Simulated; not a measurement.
# CHClSiZn: results and run times by method

CHClSiZn has 5 atoms, and is taken here as neutral and with spin multiplicity 1. A run at the r²SCAN-D4/def2-SVP level (86 basis functions) finished in 2.9 s, on 2 threads of an AMD EPYC 7R43 (Zen 3). Every run below took under ten seconds.

Neighbour distances include: Zn–Cl 2.71 Å, Zn–C 1.96 Å, C–Cl 1.81 Å, Si–C 1.76 Å. Single points, computed with an electronic-structure code. Hardware for each run: 2 threads of an AMD EPYC 7R43 (Zen 3).
- r²SCAN-D4 (def2-SVP, 86 functions; no search from other starts): 2.9 s; energy −2567.06736 hartree, HOMO–LUMO gap 1.77 eV
- HF (STO-3G, 42 functions): 1.4 s; energy −2535.26198 hartree

No ratio is drawn from the two times, since the runs differ in settings.

The r²SCAN-D4/def2-SVP run was launched with `dft run input.yaml --threads 2 --pin off --max-ram 4350MiB --events-out events.jsonl --progress --plain --runs-dir runs`.

Times are wall-clock times, each measured once on a shared host, where other jobs can slow it. The program was a development build of December 2026, and later builds may differ in speed. Unless noted, its times include a search for a lower state from other starts. The results hold for the settings shown, and need not be converged.
